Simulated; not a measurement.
Timings for GaBSiH6O: LDA, CCSD(T) and more

GaBSiH6O (SMILES [OH][GaH][BH][SiH3]) has 10 atoms, and is taken here as neutral and with spin multiplicity 1. A run at the CCSD(T)/def2-TZVPP level (236 basis functions) finished in 2.0 min, on 4 threads of an Arm Neoverse V2. Every run below took under five minutes.

Neighbour distances include: Ga–O 1.80 Å, Ga–B 2.07 Å, B–Si 2.00 Å, Ga–H 1.57 Å. Single points, run with an electronic-structure code. Each run used 4 threads of an Arm Neoverse V2.

Method      Basis                       Energy (hartree)  Correlation energy (hartree)  HOMO–LUMO gap (eV)  Dipole (D)  Wall time  Notes
LDA         def2-TZVPP (236 functions)  −2312.98971       –                             2.49                –           1.1 s
revPBE-D4   def2-TZVPP (236 functions)  −2317.84041       –                             2.70                –           1.8 s
B97M-V      def2-TZVPP (236 functions)  −2317.60247       –                             3.18                –           9.0 s
r²SCAN-D4   def2-TZVPP (236 functions)  −2317.96146       –                             3.17                1.17        4.4 s      also forces
HSE06-D4    def2-TZVPP (236 functions)  −2317.54884       –                             3.95                –           3.0 s
PBE0-D4     def2-TZVPP (236 functions)  −2317.56232       –                             4.73                –           2.7 s
r²SCANh-D4  def2-TZVPP (236 functions)  −2317.94363       –                             3.91                –           4.6 s
B2PLYP      def2-TZVPP (236 functions)  −2317.48901       –                             –                   –           5.0 s      16 frozen orbitals
MP2         def2-QZVPP (453 functions)  −2316.29027       −0.97939                      –                   –           19 s       16 frozen orbitals
RPA@PBE     def2-TZVPP (236 functions)  −2316.36959       −1.18586                      –                   –           5.5 s      16 frozen orbitals
CCSD(T)     def2-TZVPP (236 functions)  −2316.01999       −0.76343                      –                   –           2.0 min    16 frozen orbitals

With matching settings and hardware, B2PLYP/def2-TZVPP took about 4.3 times as long as LDA/def2-TZVPP, RPA@PBE/def2-TZVPP about 4.8 times and CCSD(T)/def2-TZVPP about 100 times. No ratio to LDA/def2-TZVPP is drawn for r²SCAN-D4/def2-TZVPP or MP2/def2-QZVPP, since the runs differ in settings.

The CCSD(T)/def2-TZVPP run was launched with:
    dft run in.yaml --threads 4 --pin off --events-out ev --progress --plain --max-ram 10444MiB

Each time is the wall time of a single run on a host shared with other jobs, which makes it rough. The program was a development build of December 2026, and later builds may differ in speed. Unless noted, its times include a search for a lower state from other starts. The results hold for the settings shown, and need not be converged.
